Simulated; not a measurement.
# What HF and r²SCAN cost for CH3GeN

CH3GeN (SMILES [NH-][C]=[GeH2]) has 6 atoms, and is taken here with a charge of −1 and with spin multiplicity 2. A run at the r²SCAN-D4/def2-SVPD level (102 basis functions) took 2.6 s, on 2 threads of an Intel Xeon Platinum 8259CL (Cascade Lake). Every run below took under ten seconds.

Neighbour distances: Ge–C 2.05 Å, C–N 1.24 Å, Ge–H 1.70 to 1.76 Å, N–H 1.03 Å. Single points, computed with an electronic-structure code. Settings: unrestricted. Each one ran with 2 threads of an Intel Xeon Platinum 8259CL (Cascade Lake).

| Method | Basis | Energy (hartree) | Wall time | Notes |
| --- | --- | --- | --- | --- |
| r²SCAN-D4 | def2-SVPD (102 functions) | −2171.21839 | 2.6 s | no search from other starts |
| HF | STO-3G (31 functions) | −2144.35819 | 0.34 s |  |

No ratio is drawn from the two times, since the runs differ in settings. The highest filled level lies above zero in at least one run, where the extra charge is then held only by the finite basis.

The r²SCAN-D4/def2-SVPD run was launched with `dft run input.yaml --threads 2 --pin off --max-ram 4350MiB --events-out events.jsonl --progress --plain --runs-dir runs`.

Times are wall-clock times, each measured once on a host shared with other jobs, which makes it rough. The program was a development build of December 2026, and later builds may differ in speed. Unless noted, its times include a search for a lower state from other starts. Results belong to these settings; their convergence is not shown here.
